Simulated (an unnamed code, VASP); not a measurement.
# HfTiTe4 at 2 levels of theory: results, times and hardware

The system is a crystal of composition HfTiTe4. A relaxation of cell and atoms at the r²SCAN+rVV10 level (6 atoms, 6×6×4 k mesh) needed 47 min in VASP, with 1 MPI rank on an Intel Xeon (Emerald Rapids).

Starting cell: 6 atoms, space group P4/mmm, edges of 4.852, 4.852 and 8.782 Å, angles of 90°, 34.45 Å³ per atom. Relaxation of cell and atoms, computed with VASP 6.6.1. Settings: plane waves to 550 eV with PAW (Hf_pv, Te, Ti_sv); a 6×6×4 k mesh; no spin polarisation. r²SCAN+rVV10 took 47 min with 1 MPI rank on an Intel Xeon (Emerald Rapids). Result: relaxed volume 35.58 Å³/atom, no gap.

The time of r²SCAN+rVV10 includes a first relaxation with PBE, which took 9.6 min.

Starting cell: 6 atoms, space group P4/mmm, edges of 4.828, 4.828 and 8.306 Å, angles of 90°, 32.27 Å³ per atom. Relaxation of cell and atoms, run with the unnamed code. Settings: plane waves to 420 eV with PAW; a 4×4×4 k mesh; no spin polarisation; PBEsol. Result: relaxed volume 34.45 Å³/atom, no gap.

Each step of the r²SCAN+rVV10 run was launched with `mpirun -np 1 vasp_std > vasp.out`.

Times are wall-clock times, each measured once on a shared host, where other jobs can slow it. Results belong to these settings; their convergence is not shown here.
